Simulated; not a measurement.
# Y4Ti2Nb2O15 at 2 levels of theory: results, times and hardware

The system is a periodic cell of composition Y4Ti2Nb2O15. A run at the r²SCAN level (23 atoms, 4×4×4 k mesh) needed 3.4 min, on 1 thread of an Arm Neoverse V1.

Cell: 23 atoms, space group Imm2, edges of 7.292 Å, angles of 120.5°, 119.5° and 90°, 11.92 Å³ per atom. Single points with forces, stress, populations and field gradients, computed with an electronic-structure code. Settings: a 4×4×4 k mesh; no spin polarisation. Each one ran with 1 thread of an Arm Neoverse V1.
- PBE (plane waves to 420 eV with PAW; also fields on a grid): 1.9 min; gap 2.48 eV, pressure −3.5 GPa, largest force 0.424 eV/Å
- r²SCAN (plane waves to 500 eV with PAW): 3.4 min; gap 2.84 eV, pressure −7.5 GPa, largest force 0.486 eV/Å

No cost ratio is given, since the runs differ in settings.

The r²SCAN run was launched with `dft run input.yaml --threads 1 --pin off --max-ram 2560MiB --backend cpu --events-out ev --progress --plain --runs-dir out`.

Each time is the wall time of a single run on a host shared with other jobs, which makes it rough. The times of the program are those of a development build of December 2026. Gaps are read on the k mesh, which can miss the band edges. The results hold for the settings shown, and need not be converged.
